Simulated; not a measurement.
# How long does PBE0 take for C3H8Zn?

C3H8Zn has 12 atoms, and is taken here as neutral and with spin multiplicity 3, which need not be its ground state. A run at the PBE0-D4/def2-TZVP level (189 basis functions) took 14 s, on 4 threads of an Arm Neoverse V1.

Neighbour distances: Zn–C 1.94 to 1.95 Å, C–C 1.53 Å, C–H 1.10 to 1.11 Å. Single points, computed with an electronic-structure code. Settings: def2-TZVP (189 functions); unrestricted; no search from other starts. Each run used 4 threads of an Arm Neoverse V1.
- PBE-D4 (started from an earlier run): 7.5 s; energy −1897.94094 hartree
- r²SCAN-D4 (started from an earlier run): 18 s; energy −1898.28388 hartree
- PBE0-D4: 14 s; energy −1897.97139 hartree

No ratio to PBE-D4 is drawn for r²SCAN-D4 or PBE0-D4, because of different settings or a start from an earlier run.

The PBE0-D4 run was launched with `dft run in.yaml --threads 4 --pin off --events-out ev --progress --plain --max-ram 3916MiB`.

Times are wall-clock times, each measured once on a shared host, where other jobs can slow it. The times of the program are those of a development build of December 2026. The results hold for the settings shown, and need not be converged.
